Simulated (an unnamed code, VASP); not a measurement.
BeLu2Se4: PBEsol and r²SCAN

The system is a crystal of composition BeLu2Se4. A relaxation of cell and atoms at the r²SCAN+rVV10 level (7 atoms, 6×6×6 k mesh) needed 3.7 min in the unnamed code, on 4 threads of an Arm Neoverse V1.

Starting cell: 7 atoms, space group I-42m, edges of 6.105 Å, angles of 115°, 115° and 98.9°, 24.41 Å³ per atom. Relaxation of cell and atoms, computed with the unnamed code. Settings: plane waves to 500 eV with PAW; a 6×6×6 k mesh; no spin polarisation. r²SCAN+rVV10 took 3.7 min on 4 threads of an Arm Neoverse V1. Result: relaxed volume 25.69 Å³/atom, gap 2.52 eV.

The cell is the same as at the start above. Single point with forces and stress, computed with VASP 6.6.1. Settings: plane waves to 600 eV with PAW (Be, Lu, Se); a 6×6×6 k mesh; no spin polarisation; PBEsol with 1 MPI rank on an Intel Xeon. Result: gap 1.53 eV, pressure 0.3 GPa, largest force 0.025 eV/Å.

The r²SCAN+rVV10 run was launched with:
    dft run input.yaml --threads 4 --pin off --max-ram 4608MiB --backend cpu --events-out ev --progress --plain --runs-dir out

Times are wall-clock times, each measured once on a host shared with other jobs, which makes it rough. The unnamed code was a development build of December 2026, and later builds may differ in speed. Gaps are read on the k mesh, which can miss the band edges. Results belong to these settings; their convergence is not shown here.
